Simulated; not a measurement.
# How long does r²SCAN take for GaSiH2SF2?

GaSiH2SF2 (SMILES F[SiH2][S].[F][Ga]) has 7 atoms, and is taken here as neutral and with spin multiplicity 2. A run at the r²SCAN-D4/def2-SVP level (106 basis functions) needed 11 s, on 2 threads of an Arm Neoverse V2. Every run below took under a minute.

Neighbour distances: Ga–F 1.82 Å, Si–S 2.09 Å, Si–F 1.65 Å, Si–H 1.45 Å. No bond of normal length joins SiH2SF and GaF, which come within 2.64 Å. Single points, computed with an electronic-structure code. Settings: unrestricted. Each one ran with 2 threads of an Arm Neoverse V2.

| Method | Basis | Energy (hartree) | Wall time | Notes |
| --- | --- | --- | --- | --- |
| r²SCAN-D4 | def2-SVP (106 functions) | −2812.74010 | 11 s | no search from other starts |
| HF | STO-3G (48 functions) | −2776.98472 | 8.4 s |  |

No cost ratio is given, since the runs differ in settings. ⟨S²⟩ of the unrestricted determinant reaches 1.76, against 0.75 for a pure spin state.

The r²SCAN-D4/def2-SVP run was launched with `dft run input.yaml --threads 2 --pin off --max-ram 4350MiB --events-out events.jsonl --progress --plain --runs-dir runs`.

Times are wall-clock times, each measured once on a host shared with other jobs, which makes it rough. The times of the program are those of a development build of December 2026. Unless noted, its times include a search for a lower state from other starts. Results belong to these settings; their convergence is not shown here.
